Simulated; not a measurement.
The cost of calculations on GaGe62

The system is a supercell of composition GaGe62 with a charge of +1 per cell. A run at the HSE06 level (63 atoms, 1×1×1 shifted k mesh) needed 69 s, on one NVIDIA H100 GPU and 4 threads of an AMD EPYC 7R13 (Zen 3). Every run below took under five minutes.

Cell: 63 atoms, edges of 11.351 Å, angles of 90°, 23.22 Å³ per atom. Single point with forces, populations and analysis of states, run with an electronic-structure code. Settings: plane waves to 420 eV with PAW; a 1×1×1 shifted k mesh; no spin polarisation; symmetry off. HSE06 took 69 s on one NVIDIA H100 GPU and 4 threads of an AMD EPYC 7R13 (Zen 3). Result: largest force 0.184 eV/Å.

At one k point in this cell, the results of HSE06 may be off.

Starting cell: 63 atoms, edges of 11.351 Å, angles of 90°, 23.22 Å³ per atom. Its atoms' positions may differ from those above. Relaxation of the atoms, run with an electronic-structure code. Further output: populations and fields on a grid. Settings: plane waves to 420 eV with PAW; a 1×1×1 shifted k mesh; no spin polarisation; symmetry off. PBEsol took 7.7 s on one NVIDIA H100 GPU and 4 threads of an AMD EPYC 7R13 (Zen 3). Result: gap 0.60 eV.

The HSE06 run was launched with:
    dft run in.yaml --threads 4 --pin off --max-ram 42750MiB --runs-dir r --events-out ev --progress --plain --backend cuda --devices 0, --max-vram 37GiB

Each time is the wall time of a single run on a shared host, where other jobs can slow it. Other jobs may have used the GPU too. The program was a development build of December 2026, and later builds may differ in speed. Gaps lie between the cell's highest filled and lowest empty level on the k mesh. The results hold for the settings shown, and need not be converged.
